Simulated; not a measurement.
# How long does CCSD(T) take for B2SiH4OF?

B2SiH4OF (SMILES FBOB[SiH2]) has 9 atoms, and is taken here as neutral and with spin multiplicity 2. A run at the CCSD(T)/def2-SVP level (94 basis functions) needed 21 s, on 2 threads of an Arm Neoverse V2. Every run below took under a minute.

Neighbour distances include: B–Si 1.97 Å, B–F 1.33 Å, B–O 1.33 to 1.35 Å, Si–H 1.49 Å. Single points, computed with an electronic-structure code. Settings: unrestricted. Each one ran with 2 threads of an Arm Neoverse V2.

| Method | Basis | Energy (hartree) | Correlation energy (hartree) | Dipole (D) | Wall time | Notes |
| --- | --- | --- | --- | --- | --- | --- |
| PBE0 | def2-TZVPD (233 functions) | −516.47462 | – | 1.26 | 12 s | also forces |
| MP2 | def2-TZVPP (222 functions) | −515.91279 | −0.77588 | – | 6.6 s | 9 frozen orbitals |
| CCSD(T) | def2-SVP (94 functions) | −515.43300 | −0.66895 | – | 21 s | 9 frozen orbitals |

No ratio to PBE0/def2-TZVPD is drawn for MP2/def2-TZVPP or CCSD(T)/def2-SVP, since the runs differ in settings.

Another geometry was used too. Neighbour distances include: B–Si 1.90 Å, B–F 1.35 Å, B–O 1.29 to 1.34 Å, Si–H 1.46 Å. Single point, run with an electronic-structure code. Settings: def2-SVP (94 functions); unrestricted; no search from other starts. r²SCAN-D4 took 3.3 s on 2 threads of an Arm Neoverse V2. Result: energy −516.33607 hartree.

The CCSD(T)/def2-SVP run was launched with `dft run input.yaml --threads 2 --pin off --max-ram 4350MiB --events-out events.jsonl --progress --plain --runs-dir runs`.

Each time is the wall time of a single run on a shared host, where other jobs can slow it. The times of the program are those of a development build of December 2026. Unless noted, its times include a search for a lower state from other starts. Results belong to these settings; their convergence is not shown here.
